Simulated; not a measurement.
# C3H8O2: results and run times by method

C3H8O2 (SMILES CCOCO) has 13 atoms, and is taken here as neutral and with spin multiplicity 1. A run at the r²SCAN-D4/def2-SVP level (110 basis functions) took 0.70 s, on 2 threads of an AMD EPYC 9R45 (Zen 5). Every run below took under ten seconds.

Neighbour distances: C–O 1.39 to 1.42 Å, C–C 1.53 Å, O–H 0.97 Å, C–H 1.09 to 1.10 Å. Single points, run with an electronic-structure code. Hardware for each run: 2 threads of an AMD EPYC 9R45 (Zen 5).
- r²SCAN-D4 (def2-SVP, 110 functions; no search from other starts): 0.70 s; energy −269.21098 hartree
- HF (STO-3G, 33 functions): 0.10 s; energy −264.54921 hartree

No cost ratio is given, since the runs differ in settings.

The r²SCAN-D4/def2-SVP run was launched with `dft run input.yaml --threads 2 --pin off --max-ram 4350MiB --events-out events.jsonl --progress --plain --runs-dir runs`.

Times are wall-clock times, each measured once on a host shared with other jobs, which makes it rough. The program was a development build of December 2026, and later builds may differ in speed. Unless noted, its times include a search for a lower state from other starts. Results belong to these settings; their convergence is not shown here.
